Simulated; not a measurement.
# The cost of calculations on ZnBH2

ZnBH2 has 4 atoms, and is taken here as neutral and with spin multiplicity 2. A run at the CCSD(T)/def2-TZVPP level (123 basis functions) took 21 s, on 2 threads of an Arm Neoverse V1. Every run below took under five minutes.

Neighbour distances: Zn–B 2.00 Å, Zn–H 1.54 Å, B–H 1.19 Å. Single points, computed with an electronic-structure code. Settings: def2-TZVPP (123 functions); unrestricted. Hardware for each run: 2 threads of an Arm Neoverse V1.
- PBE-D4: 13 s; energy −1805.01092 hartree
- r²SCAN-D4: 45 s; energy −1805.29337 hartree
- B3LYP-D4: 23 s; energy −1805.38861 hartree
- PBE0-D4: 26 s; energy −1805.03715 hartree
- ωB97M-V: 3.8 min; energy −1805.20603 hartree
- CCSD(T) (10 frozen orbitals): 21 s; energy −1804.12697 hartree, correlation energy −0.58090 hartree

No ratio to PBE-D4 is drawn for the higher levels, because of different settings or searches for a lower state.

The CCSD(T) run was launched with `dft run in.yaml --threads 2 --pin off --events-out ev --progress --plain --max-ram 4352MiB`.

Times are wall-clock times, each measured once on a shared host, where other jobs can slow it. The times of the program are those of a development build of December 2026. Unless noted, its times include a search for a lower state from other starts. Results belong to these settings; their convergence is not shown here.
